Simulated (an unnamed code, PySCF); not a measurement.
# How long does PBE0 take for C3H8GeO2Si?

C3H8GeO2Si (SMILES C=CC1[O][GeH2][O][SiH2]1) has 15 atoms, and is taken here as neutral and with spin multiplicity 1. An NMR calculation at the PBE0/pcSseg-1 level (190 basis functions) needed 35 s in PySCF, on 1 thread of an Arm Neoverse V1.

Neighbour distances include: Ge–O 1.74 to 1.79 Å, Si–O 1.63 Å, Si–C 1.94 Å, C–O 1.43 Å. Single points, computed with the unnamed code. Each run used 4 threads of an Arm Neoverse V1.
- r²SCAN-D4 (def2-SVP, 160 functions; no search from other starts): energy −2635.37733 hartree
- HF (STO-3G, 60 functions): energy −2601.95263 hartree

Another geometry was used too. Neighbour distances include: Ge–O 1.75 to 1.78 Å, Si–O 1.63 Å, Si–C 1.94 Å, C–O 1.43 Å. NMR calculation with field gradients, run with PySCF 2.14.0 (with in-house routines). Settings: pcSseg-1 (190 functions); density fitting. PBE0 took 35 s on 1 thread of an Arm Neoverse V1. Result: mean C shielding 74.6 ppm, mean H shielding 26.31 ppm, HOMO–LUMO gap 7.26 eV.

The r²SCAN-D4/def2-SVP run was launched with `dft run input.yaml --threads 4 --pin off --max-ram 7830MiB --events-out events.jsonl --progress --plain --runs-dir runs`.

Times are wall-clock times, each measured once on a shared host, where other jobs can slow it. The unnamed code was a development build of December 2026. The results hold for the settings shown, and need not be converged.
